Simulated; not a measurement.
# CHFGa: results and run times by method

CHFGa has 4 atoms, and is taken here with a charge of +1 and with spin multiplicity 3, which need not be its ground state. A run at the CCSDT(Q)/cc-pVTZ level (117 basis functions) finished in 91 s, on one NVIDIA H100 GPU and 2 threads of an AMD EPYC 7R13 (Zen 3). Every run below took under five minutes.

Neighbour distances: Ga–F 1.75 Å, Ga–C 1.93 Å, Ga–H 1.55 Å. Single points, run with an electronic-structure code. Settings: cc-pVTZ (117 functions); unrestricted.

| Method | Energy (hartree) | Correlation energy (hartree) | Wall time | Hardware | Notes |
| --- | --- | --- | --- | --- | --- |
| PBE | −2062.50796 | – | 2.7 s | 1 × NVIDIA H100 + 2 threads, AMD EPYC 7R13 (Zen 3) |  |
| r²SCAN | −2062.87741 | – | 3.4 s | 1 × NVIDIA H100 + 2 threads, AMD EPYC 7R13 (Zen 3) |  |
| HF | −2060.76775 | – | 12 s | 1 thread, AMD EPYC 7R13 (Zen 3) |  |
| B3LYP | −2062.99757 | – | 1.6 s | 1 × NVIDIA H100 + 2 threads, AMD EPYC 7R13 (Zen 3) |  |
| PBE0 | −2062.54603 | – | 2.1 s | 1 × NVIDIA H100 + 2 threads, AMD EPYC 7R13 (Zen 3) |  |
| ωB97M-V | −2062.80213 | – | 3.6 s | 1 × NVIDIA H100 + 2 threads, AMD EPYC 7R13 (Zen 3) |  |
| B2PLYP | −2062.45044 | – | 3.0 s | 1 × NVIDIA H100 + 2 threads, AMD EPYC 7R13 (Zen 3) | 16 frozen orbitals |
| RPA@PBE | −2061.37964 | −0.69420 | 5.5 s | 1 × NVIDIA H100 + 2 threads, AMD EPYC 7R13 (Zen 3) | 16 frozen orbitals |
| CCSD(T) | −2061.18745 | −0.41968 | 12 s | 1 × NVIDIA H100 + 2 threads, AMD EPYC 7R13 (Zen 3) | 16 frozen orbitals |
| CCSDT(Q) | −2061.18936 | −0.42157 | 91 s | 1 × NVIDIA H100 + 2 threads, AMD EPYC 7R13 (Zen 3) | 16 frozen orbitals |

No ratio to PBE is drawn for the higher levels, because of searches for a lower state. CCSDT(Q) lies 1.91 millihartree below CCSD(T).

The CCSDT(Q) run was launched with `dft run in.yaml --threads 2 --pin off --events-out ev --progress --plain --max-ram 16896MiB --backend cuda --devices 0, --max-vram 18GiB`.

Each time is the wall time of a single run on a host shared with other jobs, which makes it rough. Other jobs may have used the GPU too. The times of the program are those of a development build of December 2026. Unless noted, its times include a search for a lower state from other starts. The results hold for the settings shown, and need not be converged.
